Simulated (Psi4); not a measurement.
# The cost of calculations on AlH2SeF

AlH2SeF has 5 atoms, and is taken here with a charge of −1 and with spin multiplicity 2. A run at the MP2/aug-cc-pVDZ level (104 basis functions) finished in 25 s in Psi4, on 1 thread of an Intel Xeon 6975P-C (Granite Rapids). Every run below took under five minutes.

Neighbour distances: Al–Se 2.30 Å, Al–F 1.65 Å, Se–H 1.47 Å, Al–H 1.57 Å. Single points, computed with Psi4 1.11. Settings: aug-cc-pVDZ (104 functions); unrestricted.
- HF: 14 s on 1 thread of an Intel Xeon 6975P-C (Granite Rapids); energy −2742.44386 hartree
- ωB97M-V: 2.1 min on 1 thread of an Intel Xeon Platinum 8488C (Sapphire Rapids); energy −2744.93411 hartree
- B2PLYP (15 frozen orbitals; density fitting for correlation): 40 s on 1 thread of an Intel Xeon Platinum 8488C (Sapphire Rapids); energy −2744.50968 hartree
- MP2 (15 frozen orbitals): 25 s on 1 thread of an Intel Xeon 6975P-C (Granite Rapids); energy −2742.86690 hartree, correlation energy −0.42304 hartree

No ratio to HF is drawn for ωB97M-V, B2PLYP or MP2, since the runs differ in hardware or settings. The highest filled level lies above zero in at least one run, where the extra charge is then held only by the finite basis.

The MP2 run was launched with `psi4 calc.dat calc.out -n 1`.

Times are wall-clock times, each measured once on a host shared with other jobs, which makes it rough. The results hold for the settings shown, and need not be converged.
